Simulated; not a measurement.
# Sn3Te2 at 7 levels of theory: results, times and hardware

Sn3Te2 has 5 atoms, and is taken here as neutral and with spin multiplicity 3, which need not be its ground state. A run at the CCSD(T)/def2-SVP level (130 basis functions) took 42 s, on 4 threads of an Arm Neoverse V2, building on an earlier run. Every run below took under a minute.

Neighbour distances: Sn–Te 2.93 Å, Sn–Sn 3.38 Å. Single points, computed with an electronic-structure code. Settings: unrestricted; no search from other starts; core potential; started from an earlier run. Each one ran with 4 threads of an Arm Neoverse V2.

| Method | Basis | Energy (hartree) | Correlation energy (hartree) | Wall time | Notes |
| --- | --- | --- | --- | --- | --- |
| BLYP-D4 | def2-TZVP (250 functions) | −1178.94123 | – | 9.5 s |  |
| PBE-D4 | def2-TZVP (250 functions) | −1179.17709 | – | 9.5 s |  |
| r²SCAN-D4 | def2-TZVP (250 functions) | −1179.62149 | – | 23 s |  |
| PBE0-D4 | def2-TZVP (250 functions) | −1179.22084 | – | 27 s |  |
| B2PLYP | def2-TZVP (250 functions) | −1178.18484 | – | 31 s | 20 frozen orbitals |
| MP2 | def2-TZVP (250 functions) | −1176.10103 | −1.86534 | 27 s | 20 frozen orbitals |
| CCSD(T) | def2-SVP (130 functions) | −1174.76954 | −0.57427 | 42 s | 20 frozen orbitals |

No ratio to PBE-D4/def2-TZVP is drawn for the higher levels, because of different settings or a start from an earlier run.

The CCSD(T)/def2-SVP run was launched with `dft run in.yaml --threads 4 --pin off --events-out ev --progress --plain --max-ram 4787MiB`.

Each time is the wall time of a single run on a host shared with other jobs, which makes it rough. The times of the program are those of a development build of December 2026. Results belong to these settings; their convergence is not shown here.
